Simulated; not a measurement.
# Timings for EuCu2Sn2: PBE, r²SCAN and more

The system is a crystal of composition EuCu2Sn2. A relaxation of cell and atoms at the r²SCAN level (5 atoms, 8×8×8 k mesh) took 3.6 min, on 8 threads of an Arm Neoverse V2.

Starting cell: 5 atoms, space group C2/m, edges of 6.004, 6.004 and 4.772 Å, angles of 107.4°, 107.4° and 42°, 21.82 Å³ per atom. Relaxations of cell and atoms, run with an electronic-structure code. Further output: populations. Settings: an 8×8×8 k mesh; spin-polarised.
- PBE (plane waves to 420 eV with PAW): 57 s on 8 threads of an Intel Xeon 6975P-C (Granite Rapids); relaxed volume 22.04 Å³/atom, no gap, net moment 6.83 μB
- PBEsol (plane waves to 420 eV with PAW; also fields on a grid): 70 s on 8 threads of an Intel Xeon 6975P-C (Granite Rapids); relaxed volume 20.80 Å³/atom, no gap, net moment 6.81 μB
- r²SCAN (plane waves to 500 eV with PAW): 3.6 min on 8 threads of an Arm Neoverse V2; relaxed volume 21.53 Å³/atom, no gap, net moment 6.88 μB

No ratio to PBE is drawn for r²SCAN, since the runs differ in hardware and settings.

The r²SCAN run was launched with `dft run input.yaml --threads 8 --pin off --max-ram 14336MiB --backend cpu --events-out ev --progress --plain --runs-dir out`.

Each time is the wall time of a single run on a shared host, where other jobs can slow it. The program was a development build of December 2026, and later builds may differ in speed. Some runs may not have reached the lowest state. Results belong to these settings; their convergence is not shown here.
